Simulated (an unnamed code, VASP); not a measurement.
# Timings for BeF2: PBE and r²SCAN

The system is a crystal of composition BeF2. A run at the r²SCAN level (9 atoms, 4×4×3 shifted k mesh) finished in 5.2 min in VASP, with 1 MPI rank on an Intel Xeon Platinum 8488C (Sapphire Rapids).

Starting cell: 9 atoms, space group C2, edges of 4.916, 4.916 and 9.032 Å, angles of 92.2°, 92.2° and 59.4°, 20.87 Å³ per atom. Relaxation of cell and atoms, run with the unnamed code. Settings: plane waves to 420 eV with PAW; a 6×6×4 k mesh; no spin polarisation; PBE. Result: relaxed volume 11.97 Å³/atom, gap 8.27 eV.

Another cell: 9 atoms, space group P3_221, edges of 4.680, 4.679 and 5.138 Å, angles of 90°, 90° and 60°, 10.83 Å³ per atom. Single point with forces and stress, run with VASP 6.6.1. Settings: plane waves to 520 eV with PAW (Be, F); a 4×4×3 shifted k mesh; no spin polarisation. r²SCAN took 5.2 min with 1 MPI rank on an Intel Xeon Platinum 8488C (Sapphire Rapids). Result: gap 9.64 eV, pressure 0.2 GPa, largest force 0.020 eV/Å.

The time of r²SCAN includes a first step with PBE, which took 75 s.

Each step of the r²SCAN run was launched with `mpirun -np 1 vasp_std > vasp.out`.

Each time is the wall time of a single run on a host shared with other jobs, which makes it rough. The unnamed code was a development build of December 2026. Gaps are read on the k mesh, which can miss the band edges. Results belong to these settings; their convergence is not shown here.
